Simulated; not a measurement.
C2H12CoN6: results and run times by method

C2H12CoN6 has 21 atoms, and is taken here with a charge of +1 and with spin multiplicity 1. A run at the MP2/def2-SVP level (203 basis functions) needed 8.0 s, on 4 threads of an Arm Neoverse V2, building on an earlier run.

Neighbour distances: Co–N 1.98 Å, Co–C 1.90 Å, C–N 1.17 Å, N–H 1.02 to 1.03 Å. Single points, run with an electronic-structure code. Settings: no search from other starts; started from an earlier run. Each one ran with 4 threads of an Arm Neoverse V2.

Method     Basis                      Energy (hartree)  Correlation energy (hartree)  HOMO–LUMO gap (eV)  Wall time  Notes
PBE-D4     def2-SVP (203 functions)   −1793.40140       –                             2.26                4.2 s
r²SCAN-D4  def2-TZVP (365 functions)  −1794.54129       –                             2.96                16 s
HF         6-31G (123 functions)      −1790.25681       –                             14.20               2.1 s
B3LYP-D4   6-31G (123 functions)      −1794.35694       –                             5.52                4.1 s
PBE0-D4    def2-SVP (203 functions)   −1793.39227       –                             5.85                7.5 s
MP2        def2-SVP (203 functions)   −1791.83474       −1.73460                      –                   8.0 s      13 frozen orbitals

No ratio to PBE-D4/def2-SVP is drawn for the higher levels, because of different settings or a start from an earlier run.

The MP2/def2-SVP run was launched with:
    dft run in.yaml --threads 4 --pin off --events-out ev --progress --plain --max-ram 9574MiB

Each time is the wall time of a single run on a host shared with other jobs, which makes it rough. The program was a development build of December 2026, and later builds may differ in speed. The results hold for the settings shown, and need not be converged.
